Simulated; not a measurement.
# Si2PF2 at 2 levels of theory: results, times and hardware

Si2PF2 (SMILES F[Si][Si](F)=[P-]) has 5 atoms, and is taken here with a charge of −1 and with spin multiplicity 1. A run at the r²SCAN-D4/def2-SVPD level (118 basis functions) needed 2.4 s, on 2 threads of an Arm Neoverse V2.

Neighbour distances: Si–P 2.07 Å, Si–Si 2.25 Å, Si–F 1.70 to 1.72 Å. Single points, run with an electronic-structure code. Each run used 2 threads of an Arm Neoverse V2.

| Method | Basis | Energy (hartree) | HOMO–LUMO gap (eV) | Wall time | Notes |
| --- | --- | --- | --- | --- | --- |
| r²SCAN-D4 | def2-SVPD (118 functions) | −1119.53663 | 0.58 | 2.4 s | no search from other starts |
| HF | STO-3G (37 functions) | −1103.89412 | – | 0.26 s |  |

No cost ratio is given, since the runs differ in settings.

The r²SCAN-D4/def2-SVPD run was launched with `dft run input.yaml --threads 2 --pin off --max-ram 4350MiB --events-out events.jsonl --progress --plain --runs-dir runs`.

Each time is the wall time of a single run on a shared host, where other jobs can slow it. The times of the program are those of a development build of December 2026. Unless noted, its times include a search for a lower state from other starts. Results belong to these settings; their convergence is not shown here.
